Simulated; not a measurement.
Timings for C5H4N2Se: r²SCAN, CCSD(T) and more

C5H4N2Se (SMILES N#Cc1cc[se]c1N) has 12 atoms, and is taken here as neutral and with spin multiplicity 1. A run at the CCSD(T)/def2-SVP level (150 basis functions) finished in 51 s, on 4 threads of an Arm Neoverse V1. Every run below took under a minute.

Neighbour distances include: C–Se 1.89 Å, C–N 1.16 to 1.36 Å, C–C 1.36 to 1.45 Å, N–H 1.01 to 1.02 Å. Single points, computed with an electronic-structure code. Each run used 4 threads of an Arm Neoverse V1.

Method   Basis                       Energy (hartree)  Correlation energy (hartree)  Wall time  Notes
MP2      def2-TZVPP (321 functions)  −2701.93382       −1.44488                      13 s       16 frozen orbitals
CCSD(T)  def2-SVP (150 functions)    −2701.12430       −1.27532                      51 s       16 frozen orbitals

No cost ratio is given, since the runs differ in settings.

Another geometry was used too. Neighbour distances include: C–Se 1.87 to 1.88 Å, C–N 1.15 to 1.36 Å, C–C 1.35 to 1.43 Å, N–H 1.01 Å. Single point, run with an electronic-structure code. Settings: def2-SVP (150 functions); no search from other starts. r²SCAN-D4 took 2.4 s on 4 threads of an Arm Neoverse V1. Result: energy −2703.27546 hartree.

The CCSD(T)/def2-SVP run was launched with:
    dft run input.yaml --threads 4 --pin off --max-ram 7830MiB --events-out events.jsonl --progress --plain --runs-dir runs

Times are wall-clock times, each measured once on a shared host, where other jobs can slow it. The times of the program are those of a development build of December 2026. Unless noted, its times include a search for a lower state from other starts. The results hold for the settings shown, and need not be converged.
